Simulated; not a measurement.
# How long does PBE0 take for AlPNH6?

AlPNH6 (SMILES [NH3+][AlH][PH2]) has 9 atoms, and is taken here with a charge of +1 and with spin multiplicity 3, which need not be its ground state. A run at the PBE0/def2-TZVPD level (177 basis functions) finished in 7.2 s, on 2 threads of an Arm Neoverse V1. Every run below took under ten seconds.

Neighbour distances include: Al–P 2.30 Å, Al–N 2.03 Å, P–H 1.42 to 1.43 Å, Al–H 1.56 Å. Single point, computed with an electronic-structure code. Settings: def2-TZVPD (177 functions); unrestricted. PBE0 took 7.2 s on 2 threads of an Arm Neoverse V1. Result: energy −641.51941 hartree.

Another geometry was used too. Neighbour distances include: Al–P 2.27 Å, Al–N 2.07 Å, P–H 1.42 Å, Al–H 1.54 Å. Single point, computed with an electronic-structure code. Settings: def2-SVP (80 functions); unrestricted; no search from other starts. r²SCAN-D4 took 2.4 s on 2 threads of an Arm Neoverse V1. Result: energy −641.45909 hartree.

The PBE0/def2-TZVPD run was launched with `dft run input.yaml --threads 2 --pin off --max-ram 4350MiB --events-out events.jsonl --progress --plain --runs-dir runs`.

Times are wall-clock times, each measured once on a host shared with other jobs, which makes it rough. The program was a development build of December 2026, and later builds may differ in speed. Unless noted, its times include a search for a lower state from other starts. The results hold for the settings shown, and need not be converged.
